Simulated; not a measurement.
The cost of calculations on SnS

The system is a periodic cell of composition SnS. A run at the G₀W₀@PBEsol level (4 atoms, 4×4×2 k mesh) took 73 s, on one NVIDIA H100 GPU and 2 threads of an AMD EPYC 7R13 (Zen 3). Every run below took under five minutes.

Cell: 4 atoms, space group P-1, edges of 4.087, 4.089 and 10.956 Å, angles of 81.9°, 89.3° and 90°, 45.32 Å³ per atom. Single points, computed with an electronic-structure code. Settings: no spin polarisation.

Method       Basis        k mesh  Gap (eV)  Pressure (GPa)  Largest force (eV/Å)  Wall time  Hardware                                             Notes
PBE-D3(BJ)   PAW, 420 eV  4×4×2   1.53      −0.1            0.149                 5.1 s      1 thread, Intel Xeon Platinum 8259CL (Cascade Lake)  also forces and stress
r²SCAN       PAW, 500 eV  7×7×3   1.86      –               0.012                 56 s       1 thread, Intel Xeon at 2.3 GHz                      also forces, stress, bands on a path, fields on a grid and band characters
HSE06        PAW, 420 eV  4×4×2   2.19      –               0.110                 46 s       1 × NVIDIA H100 + 2 threads, AMD EPYC 7R13 (Zen 3)   also forces, stress and bands on a path
PBE0         PAW, 420 eV  4×4×2   2.89      –               0.116                 36 s       1 × NVIDIA H100 + 2 threads, AMD EPYC 7R13 (Zen 3)   also forces, stress and bands on a path
PBE0         PAW, 600 eV  5×5×2   2.71      –               0.094                 1.8 min    4 threads, Intel Xeon 6975P-C (Granite Rapids)       also forces
G₀W₀@PBEsol  PAW, 420 eV  4×4×2   2.36      –               –                     73 s       1 × NVIDIA H100 + 2 threads, AMD EPYC 7R13 (Zen 3)   1343 empty bands; screening to 220 eV; contour deformation

No ratio to PBE-D3(BJ) is drawn for the higher levels, since the runs differ in hardware and settings. The gap is 0.66 eV wider with HSE06 than with PBE-D3(BJ). The 2.36 eV of G₀W₀@PBEsol is a quasiparticle gap; its starting point has 1.52 eV.

Starting cell: 4 atoms, space group P2_1/m, edges of 4.036, 4.136 and 6.159 Å, angles of 66.9°, 90° and 90°, 23.64 Å³ per atom. Relaxations of cell and atoms, computed with an electronic-structure code. Settings: a 6×6×4 k mesh; no spin polarisation. Hardware for each run: 2 threads of an Arm Neoverse V2.

Method        Basis        Relaxed volume (Å³/atom)  Gap (eV)  Wall time  Notes
PBE-D4        PAW, 420 eV  23.46                     0.36      32 s
r²SCAN+rVV10  PAW, 500 eV  24.24                     0.58      2.9 min    also fields on a grid

No ratio is drawn from the two times, since the runs differ in settings.

The r²SCAN+rVV10 run was launched with:
    dft run input.yaml --threads 2 --pin off --max-ram 2211MiB --backend cpu --events-out ev --progress --plain --runs-dir out

Times are wall-clock times, each measured once on a shared host, where other jobs can slow it. Other jobs may have used the GPU too. The times of the program are those of a development build of December 2026. Gaps are read on the k mesh, which can miss the band edges. The results hold for the settings shown, and need not be converged.
